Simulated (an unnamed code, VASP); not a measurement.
# What PBE and HSE06 cost for CsCdF3

The system is a crystal of composition CsCdF3. A run at the HSE06 level (5 atoms, 4×4×4 k mesh) took 23 s in the unnamed code, on one NVIDIA H100 GPU and 2 threads of an AMD EPYC 7R13 (Zen 3).

Cell: 5 atoms, space group Pm-3m, edges of 4.487 Å, angles of 90°, 18.07 Å³ per atom. Single points with forces and stress, run with the unnamed code. Settings: no spin polarisation.
- PBE (plane waves to 420 eV with PAW; 4×4×4 mesh): 2.1 s on 1 thread of an Intel Xeon Platinum 8488C (Sapphire Rapids); gap 3.37 eV, pressure 2.6 GPa
- r²SCAN (plane waves to 500 eV with PAW; 6×6×6 mesh; also bands on a path): 3.4 s on 2 threads of an AMD EPYC 7R13 (Zen 3); gap 4.13 eV, pressure −0.4 GPa
- HSE06 (plane waves to 420 eV with PAW; 4×4×4 mesh; also bands on a path): 23 s on one NVIDIA H100 GPU and 2 threads of an AMD EPYC 7R13 (Zen 3); gap 5.40 eV, pressure 0.8 GPa
- PBE0 (plane waves to 420 eV with PAW; 4×4×4 mesh; also bands on a path): 23 s on one NVIDIA H100 GPU and 2 threads of an AMD EPYC 7R13 (Zen 3); gap 6.14 eV, pressure 0.6 GPa

No ratio to PBE is drawn for r²SCAN, HSE06 or PBE0, since the runs differ in hardware and settings. From PBE to HSE06 the gap goes from 3.37 to 5.40 eV.

Starting cell: 5 atoms, space group Pm-3m, edges of 4.553 Å, angles of 90°, 18.88 Å³ per atom. Relaxations of cell and atoms, run with VASP 6.6.1. Settings: a 6×6×6 k mesh; no spin polarisation. Each run used 1 MPI rank on an Intel Xeon Platinum 8488C (Sapphire Rapids).
- PBE-D3(BJ) (plane waves to 600 eV with PAW (Cd, Cs_sv, F)): relaxed volume 18.54 Å³/atom, gap 3.29 eV
- r²SCAN (plane waves to 660 eV with PAW (Cd, Cs_sv, F)): relaxed volume 18.04 Å³/atom, gap 4.09 eV

No cost ratio is given, since the runs differ in settings.

Each step of the r²SCAN (VASP) run was launched with `mpirun -np 1 vasp_std > vasp.out`.

Times are wall-clock times, each measured once on a shared host, where other jobs can slow it. Other jobs may have used the GPU too. The unnamed code was a development build of December 2026, and later builds may differ in speed. Gaps are read on the k mesh, which can miss the band edges. Results belong to these settings; their convergence is not shown here.
